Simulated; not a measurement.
# Timings for Na31VF32: r²SCAN and HSE06

The system is a supercell of composition Na31VF32. A run at the HSE06 level (64 atoms, 1×1×1 shifted k mesh) took 26 s, on one NVIDIA GB200 GPU and 8 threads of an Arm Neoverse V2. Every run below took under a minute.

Cell: 64 atoms, edges of 9.260 Å, angles of 90°, 12.41 Å³ per atom. Single points with forces, populations and analysis of states, run with an electronic-structure code. Settings: a 1×1×1 shifted k mesh; no spin polarisation; symmetry off. Each run used one NVIDIA GB200 GPU and 8 threads of an Arm Neoverse V2.
- r²SCAN (plane waves to 500 eV with PAW): 3.9 s; gap 0.04 eV, largest force 0.584 eV/Å
- HSE06 (plane waves to 420 eV with PAW): 26 s; gap 0.49 eV, largest force 0.668 eV/Å

No cost ratio is given, since the runs differ in settings. The forces show that the atoms are well away from equilibrium.

The HSE06 run was launched with `dft run in.yaml --threads 8 --pin off --max-ram 118750MiB --runs-dir r --events-out ev --progress --plain --backend cuda --devices 0, --max-vram 170GiB`.

Each time is the wall time of a single run on a host shared with other jobs, which makes it rough. Other jobs may have used the GPU too. The times of the program are those of a development build of December 2026. Gaps lie between the cell's highest filled and lowest empty level on the k mesh. Results belong to these settings; their convergence is not shown here.
